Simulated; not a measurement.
# Timings for CHBMgS: HF and r²SCAN

CHBMgS has 5 atoms, and is taken here as neutral and with spin multiplicity 1. A run at the r²SCAN-D4/def2-SVP level (69 basis functions) finished in 2.2 s, on 1 thread of an Arm Neoverse V1. Every run below took under ten seconds.

Neighbour distances include: Mg–S 2.37 Å, C–S 1.82 Å, Mg–C 2.69 Å, Mg–B 2.03 Å. Single points, computed with an electronic-structure code. Each run used 1 thread of an Arm Neoverse V1.

| Method | Basis | Energy (hartree) | Wall time | Notes |
| --- | --- | --- | --- | --- |
| r²SCAN-D4 | def2-SVP (69 functions) | −661.37456 | 2.2 s | no search from other starts |
| HF | STO-3G (29 functions) | −652.47363 | 0.16 s |  |

No cost ratio is given, since the runs differ in settings.

The r²SCAN-D4/def2-SVP run was launched with `dft run input.yaml --threads 1 --pin off --max-ram 2610MiB --events-out events.jsonl --progress --plain --runs-dir runs`.

Times are wall-clock times, each measured once on a host shared with other jobs, which makes it rough. The times of the program are those of a development build of December 2026. Unless noted, its times include a search for a lower state from other starts. The results hold for the settings shown, and need not be converged.
